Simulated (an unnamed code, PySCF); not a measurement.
# What r²SCAN and CCSD(T) cost for C4H8BN3

C4H8BN3 (SMILES N#CC1(B(N)N)CC1) has 16 atoms, and is taken here as neutral and with spin multiplicity 1. A run at the CCSD(T)/def2-SVP level (152 basis functions) took 41 s in the unnamed code, on 4 threads of an Arm Neoverse V1.

Neighbour distances include: C–N 1.16 Å, C–C 1.44 to 1.53 Å, B–N 1.41 to 1.42 Å, B–C 1.60 Å. Single points, run with the unnamed code. Each run used 4 threads of an Arm Neoverse V1.
- MP2 (def2-TZVPP, 360 functions; 8 frozen orbitals): 10 s; energy −345.71949 hartree, correlation energy −1.35687 hartree
- CCSD(T) (def2-SVP, 152 functions; 8 frozen orbitals): 41 s; energy −345.17779 hartree, correlation energy −1.20472 hartree

No cost ratio is given, since the runs differ in settings.

Another geometry was used too. Neighbour distances include: C–N 1.15 Å, C–C 1.42 to 1.52 Å, B–N 1.40 Å, B–C 1.59 Å. NMR calculation with field gradients and fields on a grid, run with PySCF 2.14.0 (with in-house routines). Settings: pcSseg-1 (176 functions); density fitting; PBE0. Result: mean C shielding 146.7 ppm, mean H shielding 30.07 ppm, HOMO–LUMO gap 8.00 eV.

Another geometry was used too. Neighbour distances include: C–N 1.15 Å, C–C 1.42 to 1.52 Å, B–N 1.40 Å, B–C 1.60 Å. Single point, computed with the unnamed code. Settings: def2-SVP (152 functions); no search from other starts. r²SCAN-D4 took 2.2 s on 4 threads of an Arm Neoverse V1. Result: energy −345.94280 hartree.

The CCSD(T)/def2-SVP run was launched with `dft run input.yaml --threads 4 --pin off --max-ram 7830MiB --events-out events.jsonl --progress --plain --runs-dir runs`.

Each time is the wall time of a single run on a shared host, where other jobs can slow it. The unnamed code was a development build of December 2026, and later builds may differ in speed. Unless noted, its times include a search for a lower state from other starts. The results hold for the settings shown, and need not be converged.
